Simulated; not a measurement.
# The cost of calculations on C20H12BeN4

C20H12BeN4 has 37 atoms, and is taken here with a charge of +1 and with spin multiplicity 2. A run at the PBE0-D4/def2-TZVP level (835 basis functions) took 11 s, on one NVIDIA H100 GPU and 2 threads of an AMD EPYC 7R13 (Zen 3). Every run below took under a minute.

Neighbour distances: C–N 1.39 Å, C–C 1.37 to 1.44 Å, Be–N 1.95 Å, C–H 1.10 Å. Single points, computed with an electronic-structure code. Settings: def2-TZVP (835 functions); unrestricted; no search from other starts; density fitting. Each run used one NVIDIA H100 GPU and 2 threads of an AMD EPYC 7R13 (Zen 3).

| Method | Energy (hartree) | Wall time | Notes |
| --- | --- | --- | --- |
| PBE-D4 | −1002.14696 | 12 s | started from an earlier run |
| B97M-V | −1003.39057 | 20 s | started from an earlier run |
| PBE0-D4 | −1002.18867 | 11 s |  |

No ratio to PBE-D4 is drawn for B97M-V or PBE0-D4, because of different settings or a start from an earlier run.

The PBE0-D4 run was launched with `dft run in.yaml --threads 2 --pin off --events-out ev --progress --plain --max-ram 22528MiB --backend cuda --devices 0, --max-vram 18GiB`.

Times are wall-clock times, each measured once on a host shared with other jobs, which makes it rough. Other jobs may have used the GPU too. The times of the program are those of a development build of December 2026. Results belong to these settings; their convergence is not shown here.
